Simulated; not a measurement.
What PBE and HSE06 cost for In15AsO24

The system is a supercell of composition In15AsO24 with a charge of −1 per cell. A run at the HSE06 level (40 atoms, 1×1×1 shifted k mesh) finished in 3.2 min, on 8 threads of an Arm Neoverse V2, building on an earlier run.

Cell: 40 atoms, edges of 8.910 Å, angles of 109.5°, 13.61 Å³ per atom. Single points with forces, computed with an electronic-structure code. Settings: a 1×1×1 shifted k mesh; spin-polarised; total moment held. Each run used 8 threads of an Arm Neoverse V2.

Method  Basis                         Gap (eV)  Largest force (eV/Å)  Net moment (μB)  Wall time  Notes
PBE     PAW (an earlier set), 550 eV  0.10      0.035                 1.00             18 s
r²SCAN  PAW (an earlier set), 500 eV  0.14      0.611                 1.00             21 s
HSE06   PAW (an earlier set), 420 eV  0.52      0.826                 1.00             3.2 min    started from an earlier run; also populations, field gradients and analysis of states

No ratio to PBE is drawn for r²SCAN or HSE06, since the runs differ in settings. At one k point in this cell, the results of HSE06 may be off.

The HSE06 run was launched with:
    dft run input.yaml --threads 8 --pin off --max-ram 19783MiB --backend cpu --events-out ev --progress --plain --runs-dir out

Each time is the wall time of a single run on a shared host, where other jobs can slow it. The times of the program are those of a development build of December 2026. With spin, its times can include a search for a lower state. Gaps lie between the cell's highest filled and lowest empty level on the k mesh. The 1×1×1 mesh is coarse, and a denser one would cost more. The results hold for the settings shown, and need not be converged.
